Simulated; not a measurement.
What PBEsol and HSE06 cost for Li8H3F5

The system is a periodic cell of composition Li8H3F5. A run at the HSE06 level (64 atoms, 1×1×1 k mesh) took 45 s, on 7 threads of an Arm Neoverse V2. Every run below took under a minute.

Cell: 64 atoms, space group P1, edges of 8.015 Å, angles of 90°, 8.05 Å³ per atom. Single point with forces, populations and analysis of states, computed with an electronic-structure code. Settings: plane waves to 420 eV with PAW; a 1×1×1 k mesh; no spin polarisation. HSE06 took 45 s on 7 threads of an Arm Neoverse V2. Result: gap 7.21 eV, largest force 0.033 eV/Å.

Starting cell: 64 atoms, space group P1, edges of 7.994 Å, angles of 90°, 7.98 Å³ per atom. Relaxation of the atoms and part of the cell, run with an electronic-structure code. Further output: populations. Settings: plane waves to 420 eV with PAW; a 1×1×1 shifted k mesh; no spin polarisation; symmetry off. PBEsol took 15 s on 7 threads of an Arm Neoverse V2. Result: relaxed volume 8.05 Å³/atom, gap 5.69 eV.

The HSE06 run was launched with:
    dft run in.yaml --threads 7 --pin off --max-ram 13300MiB --runs-dir r --events-out ev --progress --plain

Each time is the wall time of a single run on a shared host, where other jobs can slow it. The times of the program are those of a development build of December 2026. Gaps are read on the k mesh, which can miss the band edges. The 1×1×1 mesh is coarse, and a denser one would cost more. The results hold for the settings shown, and need not be converged.
